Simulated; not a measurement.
# How long does HSE06 take for Mo18AsS34?

The system is a supercell of composition Mo18AsS34. A run at the HSE06 level (53 atoms, 1×1×1 shifted k mesh) finished in 64 s, on one NVIDIA H100 GPU and 2 threads of an AMD EPYC 7R13 (Zen 3), building on an earlier run. Every run below took under five minutes.

Cell: 53 atoms, edges of 9.367, 9.367 and 12.083 Å, angles of 90°, 90° and 120°, 17.32 Å³ per atom. Single points with forces, run with an electronic-structure code. Settings: a 1×1×1 shifted k mesh; spin-polarised; total moment held. Hardware for each run: one NVIDIA H100 GPU and 2 threads of an AMD EPYC 7R13 (Zen 3).

| Method | Basis | Gap (eV) | Largest force (eV/Å) | Net moment (μB) | Wall time | Notes |
| --- | --- | --- | --- | --- | --- | --- |
| PBE | PAW (an earlier set), 550 eV | 0.18 | 0.017 | 1.00 | 6.2 s |  |
| r²SCAN | PAW (an earlier set), 500 eV | 0.34 | 0.483 | 1.00 | 16 s |  |
| HSE06 | PAW (an earlier set), 420 eV | – | 0.759 | – | 64 s | started from an earlier run; also populations, field gradients and analysis of states |

No ratio to PBE is drawn for r²SCAN or HSE06, since the runs differ in settings. At one k point in this cell, the results of HSE06 may be off.

Each time is the wall time of a single run on a host shared with other jobs, which makes it rough. Other jobs may have used the GPU too. The program was a development build of December 2026, and later builds may differ in speed. With spin, its times can include a search for a lower state. Gaps lie between the cell's highest filled and lowest empty level on the k mesh. The 1×1×1 mesh is coarse, and a denser one would cost more. Results belong to these settings; their convergence is not shown here.
